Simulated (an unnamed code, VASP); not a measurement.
ZrPt at 3 levels of theory: results, times and hardware

The system is a crystal of composition ZrPt. A run at the PBE0 level (2 atoms, 8×8×8 k mesh) took 54 min in VASP, with 4 MPI ranks on an Intel Xeon Platinum 8375C (Ice Lake).

Cell: 2 atoms, space group Pm-3m, edges of 3.355 Å, angles of 90°, 18.88 Å³ per atom. Single points, computed with VASP 6.6.1. Settings: no spin polarisation.

Method  Basis                    k mesh    Gap (eV)  Pressure (GPa)  Wall time  Hardware
PBE     PAW (Pt, Zr_sv), 500 eV  12×12×12  none      −0.1            28 s       1 MPI rank, AMD EPYC 7R13 (Zen 3)
PBE0    PAW (Pt, Zr_sv), 400 eV  8×8×8     none      −2.4            54 min     4 MPI ranks, Intel Xeon Platinum 8375C (Ice Lake)

No cost ratio is given, since the runs differ in hardware and settings. The time of PBE0 includes a first step with PBE, which took 3.5 s. A busy host probably lengthened the run of PBE.

Starting cell: 2 atoms, space group Pm-3m, edges of 3.339 Å, angles of 90°, 18.62 Å³ per atom. Relaxation of cell and atoms, run with the unnamed code. Settings: plane waves to 500 eV with PAW; a 12×12×12 k mesh; no spin polarisation. r²SCAN result: relaxed volume 18.65 Å³/atom, no gap.

Each step of the PBE0 run was launched with:
    mpirun -np 4 vasp_std > vasp.out

Each time is the wall time of a single run on a host shared with other jobs, which makes it rough. The unnamed code was a development build of December 2026. The results hold for the settings shown, and need not be converged.
